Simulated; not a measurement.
# Timings for C6H5N: r²SCAN, CCSD(T) and more

C6H5N (SMILES C#CC1CC1C#N) has 12 atoms, and is taken here as neutral and with spin multiplicity 1. A run at the CCSD(T)/def2-SVP level (123 basis functions) finished in 62 s, on 2 threads of an AMD EPYC (Zen 3). Every run below took under five minutes.

Neighbour distances: C–N 1.16 Å, C–C 1.21 to 1.54 Å, C–H 1.07 to 1.10 Å. Single points, computed with an electronic-structure code. Hardware for each run: 2 threads of an AMD EPYC (Zen 3).

| Method | Basis | Energy (hartree) | Correlation energy (hartree) | Wall time | Notes |
| --- | --- | --- | --- | --- | --- |
| MP2 | def2-TZVPP (287 functions) | −285.68917 | −1.12648 | 33 s | 7 frozen orbitals |
| CCSD(T) | def2-SVP (123 functions) | −285.25618 | −1.01124 | 62 s | 7 frozen orbitals |

No ratio is drawn from the two times, since the runs differ in settings.

Another geometry was used too. Neighbour distances: C–N 1.15 Å, C–C 1.20 to 1.52 Å, C–H 1.05 to 1.08 Å. Single point, run with an electronic-structure code. Settings: def2-SVP (123 functions); no search from other starts. r²SCAN-D4 took 7.8 s on 2 threads of an AMD EPYC (Zen 3). Result: energy −285.89082 hartree, HOMO–LUMO gap 6.15 eV.

The CCSD(T)/def2-SVP run was launched with `dft run input.yaml --threads 2 --pin off --max-ram 5220MiB --events-out events.jsonl --progress --plain --runs-dir runs`.

Times are wall-clock times, each measured once on a host shared with other jobs, which makes it rough. The program was a development build of December 2026, and later builds may differ in speed. Unless noted, its times include a search for a lower state from other starts. The results hold for the settings shown, and need not be converged.
